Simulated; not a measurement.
# The cost of calculations on CH8MgSi

CH8MgSi has 11 atoms, and is taken here as neutral and with spin multiplicity 1. A geometry optimisation at the r²SCAN/6-31G* level (69 basis functions) finished in 82 s, on 2 threads of an Intel Xeon at 2.7 GHz. Every run below took under five minutes.

Neighbour distances at the start: Mg–C 2.09 Å, Si–H 1.46 to 1.49 Å, Mg–H 1.72 Å, C–H 1.10 Å. No bond of normal length joins CH4Mg and SiH4, which come within 1.94 Å. Geometry optimisation, run with an electronic-structure code. Settings: 6-31G* (69 functions). r²SCAN took 82 s on 2 threads of an Intel Xeon at 2.7 GHz. Result: energy −532.30871 hartree, dipole 1.23 D.

Neighbour distances at the start: Mg–C 2.11 Å, Si–H 1.46 to 1.51 Å, Mg–H 1.72 Å, C–H 1.11 Å. No bond of normal length joins CH4Mg and SiH4, which come within 1.93 Å. Geometry optimisation, run with an electronic-structure code. Settings: def2-SVP (90 functions). PBE-D4 took 17 s on 2 threads of an Intel Xeon Platinum 8259CL (Cascade Lake). Result: energy −531.89111 hartree, dipole 1.35 D.

The r²SCAN/6-31G* run was launched with `dft run input.yaml --threads 2 --pin off --max-ram 3072MiB --backend cpu --events-out ev --progress --plain --runs-dir out`.

Each time is the wall time of a single run on a shared host, where other jobs can slow it. The program was a development build of December 2026, and later builds may differ in speed. Unless noted, its times include a search for a lower state from other starts. The results hold for the settings shown, and need not be converged.
